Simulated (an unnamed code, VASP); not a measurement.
# The cost of calculations on InGaO2

The system is a crystal of composition InGaO2. A run at the r²SCAN level (8 atoms, 8×8×8 k mesh) finished in 45 s in the unnamed code, on 1 thread of an AMD EPYC 7R43 (Zen 3).

Starting cell: 8 atoms, space group I-42d, edges of 5.382 Å, angles of 113.5°, 113.5° and 101.6°, 14.79 Å³ per atom. Relaxation of cell and atoms, run with VASP 6.6.1. Settings: plane waves to 520 eV with PAW (Ga_d, In_d, O); a 4×4×4 k mesh; no spin polarisation; PBE. Result: relaxed volume 16.14 Å³/atom, gap 1.94 eV.

Another cell: 8 atoms, space group I-42d, edges of 5.708 Å, angles of 120.6°, 120.6° and 88.9°, 16.28 Å³ per atom. Single point with forces and stress, run with the unnamed code. Settings: plane waves to 500 eV with PAW; an 8×8×8 k mesh; no spin polarisation. r²SCAN took 45 s on 1 thread of an AMD EPYC 7R43 (Zen 3). Result: gap 1.95 eV, pressure −4.1 GPa, largest force 0.271 eV/Å.

The r²SCAN run was launched with `dft run input.yaml --threads 1 --pin off --max-ram 2560MiB --backend cpu --events-out ev --progress --plain --runs-dir out`.

Each time is the wall time of a single run on a shared host, where other jobs can slow it. The unnamed code was a development build of December 2026, and later builds may differ in speed. Gaps are read on the k mesh, which can miss the band edges. The results hold for the settings shown, and need not be converged.
